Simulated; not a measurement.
What HF and r²SCAN cost for ZnGeSiH5F

ZnGeSiH5F has 9 atoms, and is taken here as neutral and with spin multiplicity 1. A run at the r²SCAN-D4/def2-SVP level (120 basis functions) took 2.5 s, on 2 threads of an Intel Xeon Platinum 8259CL (Cascade Lake).

Neighbour distances include: Ge–Si 2.45 Å, Zn–Si 2.40 Å, Ge–F 2.10 Å, Zn–F 2.14 Å. No bond of normal length joins ZnGeSiH3F, H and H, which come within 0.81 Å. Single points, computed with an electronic-structure code. Hardware for each run: 2 threads of an Intel Xeon Platinum 8259CL (Cascade Lake).

Method     Basis                     Energy (hartree)  HOMO–LUMO gap (eV)  Wall time  Notes
r²SCAN-D4  def2-SVP (120 functions)  −4247.88555       1.55                2.5 s      no search from other starts
HF         STO-3G (55 functions)     −4195.36468       –                   5.7 s

No cost ratio is given, since the runs differ in settings.

The r²SCAN-D4/def2-SVP run was launched with:
    dft run input.yaml --threads 2 --pin off --max-ram 4350MiB --events-out events.jsonl --progress --plain --runs-dir runs

Times are wall-clock times, each measured once on a shared host, where other jobs can slow it. The times of the program are those of a development build of December 2026. Unless noted, its times include a search for a lower state from other starts. The results hold for the settings shown, and need not be converged.
